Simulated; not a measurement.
C10H21CuS at 2 levels of theory: results, times and hardware

C10H21CuS (SMILES CCCCCCCCCC[S][Cu]) has 33 atoms, and is taken here as neutral and with spin multiplicity 3, which need not be its ground state. A run at the PBE0-D4/def2-SVP level (294 basis functions) needed 1.8 min, on 4 threads of an Arm Neoverse N1.

Neighbour distances: Cu–S 2.11 Å, C–S 1.84 Å, C–C 1.52 to 1.53 Å, C–H 1.10 to 1.11 Å. Single points, run with an electronic-structure code. Settings: def2-SVP (294 functions); unrestricted; no search from other starts. Hardware for each run: 4 threads of an Arm Neoverse N1.

Method   Energy (hartree)  Wall time  Notes
PBE-D4   −2430.78148       25 s       started from an earlier run
PBE0-D4  −2430.89571       1.8 min

No ratio is drawn from the two times, since the runs differ in settings.

The PBE0-D4 run was launched with:
    dft run in.yaml --threads 4 --pin off --events-out ev --progress --plain --max-ram 6963MiB

Times are wall-clock times, each measured once on a host shared with other jobs, which makes it rough. The times of the program are those of a development build of December 2026. Results belong to these settings; their convergence is not shown here.
